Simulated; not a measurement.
# Ta4Si2 at 3 levels of theory: results, times and hardware

Ta4Si2 has 6 atoms, and is taken here with a charge of −1 and with spin multiplicity 2. A run at the PBE0-D4/def2-TZVPD level (258 basis functions) took 92 s, on 4 threads of an Intel Xeon Platinum 8488C (Sapphire Rapids).

Neighbour distances: Ta–Ta 2.55 to 4.03 Å, Ta–Si 2.45 to 2.61 Å. Single points, computed with an electronic-structure code. Settings: def2-TZVPD (258 functions); unrestricted; no search from other starts; core potential. Hardware for each run: 4 threads of an Intel Xeon Platinum 8488C (Sapphire Rapids).
- PBE-D4 (started from an earlier run): 25 s; energy −806.91081 hartree
- r²SCAN-D4 (started from an earlier run): 60 s; energy −807.07649 hartree
- PBE0-D4: 92 s; energy −806.71833 hartree

No ratio to PBE-D4 is drawn for r²SCAN-D4 or PBE0-D4, because of different settings or a start from an earlier run. The highest filled level lies above zero in at least one run, where the extra charge is then held only by the finite basis. ⟨S²⟩ of the unrestricted determinant reaches 1.33, against 0.75 for a pure spin state.

The PBE0-D4 run was launched with `dft run in.yaml --threads 4 --pin off --events-out ev --progress --plain --max-ram 4787MiB`.

Times are wall-clock times, each measured once on a shared host, where other jobs can slow it. The program was a development build of December 2026, and later builds may differ in speed. The results hold for the settings shown, and need not be converged.
